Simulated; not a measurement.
C2HF2O at 2 levels of theory: results, times and hardware

C2HF2O (SMILES [O-]C(F)=CF) has 6 atoms, and is taken here with a charge of −1 and with spin multiplicity 3, which need not be its ground state. A run at the PBE0/def2-TZVPD level (203 basis functions) took 23 s, on 2 threads of an Arm Neoverse V1. Every run below took under a minute.

Neighbour distances: C–F 1.40 to 1.47 Å, C–O 1.23 Å, C–C 1.37 Å, C–H 1.09 Å. Single point, run with an electronic-structure code. Settings: def2-TZVPD (203 functions); unrestricted. PBE0 took 23 s on 2 threads of an Arm Neoverse V1. Result: energy −351.41096 hartree.

Another geometry was used too. Neighbour distances: C–F 1.40 to 1.50 Å, C–O 1.22 Å, C–C 1.34 Å, C–H 1.07 Å. Single point, computed with an electronic-structure code. Settings: def2-SVPD (117 functions); unrestricted; no search from other starts. r²SCAN-D4 took 4.5 s on 2 threads of an Arm Neoverse V1. Result: energy −351.19170 hartree.

The PBE0/def2-TZVPD run was launched with:
    dft run input.yaml --threads 2 --pin off --max-ram 4350MiB --events-out events.jsonl --progress --plain --runs-dir runs

Each time is the wall time of a single run on a host shared with other jobs, which makes it rough. The program was a development build of December 2026, and later builds may differ in speed. Unless noted, its times include a search for a lower state from other starts. The results hold for the settings shown, and need not be converged.
